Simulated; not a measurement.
The cost of calculations on CH2Cl3Ta

CH2Cl3Ta has 7 atoms, and is taken here with a charge of +1 and with spin multiplicity 2. A run at the PBE0-D4/def2-TZVP level (194 basis functions) finished in 8.5 s, on 4 threads of an Arm Neoverse V1, building on an earlier run. Every run below took under a minute.

Neighbour distances: Ta–Cl 2.29 to 2.32 Å, Ta–C 1.91 Å, C–H 1.10 Å. Single points, run with an electronic-structure code. Settings: def2-TZVP (194 functions); unrestricted; no search from other starts; core potential; started from an earlier run. Each run used 4 threads of an Arm Neoverse V1.

Method     Energy (hartree)  Wall time
PBE-D4     −1476.27554       4.5 s
r²SCAN-D4  −1476.77128       12 s
PBE0-D4    −1476.33334       8.5 s

No ratio to PBE-D4 is drawn for r²SCAN-D4 or PBE0-D4, because of a start from an earlier run.

The PBE0-D4 run was launched with:
    dft run in.yaml --threads 4 --pin off --events-out ev --progress --plain --max-ram 3916MiB

Times are wall-clock times, each measured once on a shared host, where other jobs can slow it. The times of the program are those of a development build of December 2026. Results belong to these settings; their convergence is not shown here.
